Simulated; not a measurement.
# CaMg2 at 3 levels of theory: results, times and hardware

The system is a crystal of composition CaMg2. A relaxation of cell and atoms at the r²SCAN level (12 atoms, 9×9×4 k mesh) needed 59 s, on 4 threads of an AMD EPYC 7R32 (Zen 2). Every run below took under five minutes.

Starting cell: 12 atoms, space group P6_3/mmc, edges of 6.246, 6.246 and 10.055 Å, angles of 90°, 90° and 120°, 28.31 Å³ per atom. Relaxations of cell and atoms, computed with an electronic-structure code. Settings: a 9×9×4 k mesh; no spin polarisation. Each run used 4 threads of an AMD EPYC 7R32 (Zen 2).
- PBE-D3(BJ) (plane waves to 420 eV with PAW): 36 s; relaxed volume 26.94 Å³/atom, no gap
- PBEsol (plane waves to 420 eV with PAW): 36 s; relaxed volume 27.60 Å³/atom, no gap
- r²SCAN (plane waves to 500 eV with PAW; also fields on a grid): 59 s; relaxed volume 28.27 Å³/atom, no gap

No ratio to PBE-D3(BJ) is drawn for r²SCAN, since the runs differ in settings.

The r²SCAN run was launched with `dft run input.yaml --threads 4 --pin off --max-ram 10240MiB --backend cpu --events-out ev --progress --plain --runs-dir out`.

Each time is the wall time of a single run on a host shared with other jobs, which makes it rough. The times of the program are those of a development build of December 2026. The results hold for the settings shown, and need not be converged.
